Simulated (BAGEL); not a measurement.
# How long does B3LYP take for BPNH3Cl?

BPNH3Cl has 7 atoms, and is taken here with a charge of +1 and with spin multiplicity 1. A run at the B3LYP/cc-pVDZ level (79 basis functions) needed 10 s in BAGEL, on 1 thread of an Arm Neoverse V2. Every run below took under a minute.

Neighbour distances include: B–Cl 1.71 Å, B–P 2.05 Å, B–N 1.30 Å, P–H 1.39 Å. Single points, computed with BAGEL 1.2.2. Settings: cc-pVDZ (79 functions); density fitting with qzvpp-jkfit. Each one ran with 1 thread of an Arm Neoverse V2.
- HF: 2.4 s; energy −880.77232 hartree, HOMO–LUMO gap 9.01 eV
- B3LYP: 10 s; energy −882.65536 hartree, HOMO–LUMO gap 2.39 eV
- PBE0: 8.7 s; energy −882.23646 hartree, HOMO–LUMO gap 2.80 eV

No ratio to HF is drawn for B3LYP or PBE0, because of a very short run.

The B3LYP run was launched with `BAGEL_NUM_THREADS=1 BAGEL input.json > input.out`.

Each time is the wall time of a single run on a host shared with other jobs, which makes it rough. The results hold for the settings shown, and need not be converged.
